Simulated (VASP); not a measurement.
# The cost of calculations on CF3

The system is a periodic cell of composition CF3. A run at the r²SCAN level (4 atoms, 1×1×1 k mesh) needed 30 min in VASP, with 1 MPI rank on an AMD EPYC (Zen 5).

Starting cell: 4 atoms, edges of 15.000, 15.500 and 16.000 Å, angles of 90°. Relaxation of the atoms, run with VASP 6.6.1. Further output: populations. Settings: plane waves to 520 eV with PAW (C, F); a 1×1×1 k mesh; spin-polarised; symmetry off. PBE took 77 min with 1 MPI rank on an AMD EPYC (Zen 5). Result: gap 2.46 eV, net moment 1.00 μB.

Cell: 4 atoms, edges of 15.000, 15.500 and 16.000 Å, angles of 90°. Its atoms' positions may differ from those above. Single point with forces, stress, populations and fields on a grid, run with VASP 6.6.1. Settings: plane waves to 580 eV with PAW (C, F); a 1×1×1 k mesh; spin-polarised; symmetry off. r²SCAN took 30 min with 1 MPI rank on an AMD EPYC (Zen 5). Result: gap 3.91 eV, largest force 0.568 eV/Å, net moment 1.00 μB.

The forces show that the atoms are well away from equilibrium. The time of r²SCAN includes a first step with PBE, which took 8.8 min.

Each step of the r²SCAN run was launched with `mpirun -np 1 vasp_gam > vasp.out`.

Times are wall-clock times, each measured once on a host shared with other jobs, which makes it rough. Gaps lie between the cell's highest filled and lowest empty level on the k mesh. The results hold for the settings shown, and need not be converged.
